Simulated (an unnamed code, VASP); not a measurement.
# What HSE06 cost for In14Al10N24

The system is an interface cell of composition In14Al10N24. A run at the HSE06 level (48 atoms, 3×4×1 k mesh) finished in 29 s in the unnamed code, on one NVIDIA GB200 GPU and 8 threads of an Arm Neoverse V2.

Cell: 48 atoms, edges of 4.984, 3.114 and 37.700 Å, angles of 90°. Single point with forces, populations and analysis of states, run with the unnamed code. Settings: plane waves to 420 eV with PAW; a 3×4×1 k mesh; no spin polarisation. HSE06 took 29 s on one NVIDIA GB200 GPU and 8 threads of an Arm Neoverse V2. Result: gap 0.73 eV, largest force 0.107 eV/Å.

The cell is the same as above. Single point with forces and stress, run with VASP 6.6.1. Settings: plane waves to 520 eV with PAW (Al, In_d, N); a 4×6×1 k mesh; no spin polarisation. PBEsol result: gap 0.07 eV, largest force 0.039 eV/Å.

The HSE06 run was launched with `dft run in.yaml --threads 8 --pin off --max-ram 118750MiB --runs-dir r --events-out ev --progress --plain --backend cuda --devices 0, --max-vram 170GiB`.

Times are wall-clock times, each measured once on a shared host, where other jobs can slow it. Other jobs may have used the GPU too. The times of the unnamed code are those of a development build of December 2026. Gaps lie between the cell's highest filled and lowest empty level on the k mesh. Results belong to these settings; their convergence is not shown here.
